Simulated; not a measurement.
# CH2GaO at 2 levels of theory: results, times and hardware

CH2GaO (SMILES O=[C-][GaH2]) has 5 atoms, and is taken here with a charge of −1 and with spin multiplicity 1. A run at the r²SCAN-D4/def2-SVPD level (97 basis functions) needed 0.66 s, on 2 threads of an Intel Xeon 6975P-C (Granite Rapids). Every run below took under ten seconds.

Neighbour distances: Ga–C 1.39 Å, C–O 1.12 Å, Ga–H 1.15 to 1.18 Å. Single points, run with an electronic-structure code. Hardware for each run: 2 threads of an Intel Xeon 6975P-C (Granite Rapids).
- r²SCAN-D4 (def2-SVPD, 97 functions; no search from other starts): 0.66 s; energy −2038.58846 hartree, HOMO–LUMO gap 2.47 eV
- HF (STO-3G, 30 functions): 0.08 s; energy −2013.10023 hartree

No ratio is drawn from the two times, since the runs differ in settings. The highest filled level lies above zero in at least one run, where the extra charge is then held only by the finite basis.

The r²SCAN-D4/def2-SVPD run was launched with `dft run input.yaml --threads 2 --pin off --max-ram 4350MiB --events-out events.jsonl --progress --plain --runs-dir runs`.

Times are wall-clock times, each measured once on a shared host, where other jobs can slow it. The times of the program are those of a development build of December 2026. Unless noted, its times include a search for a lower state from other starts. Results belong to these settings; their convergence is not shown here.
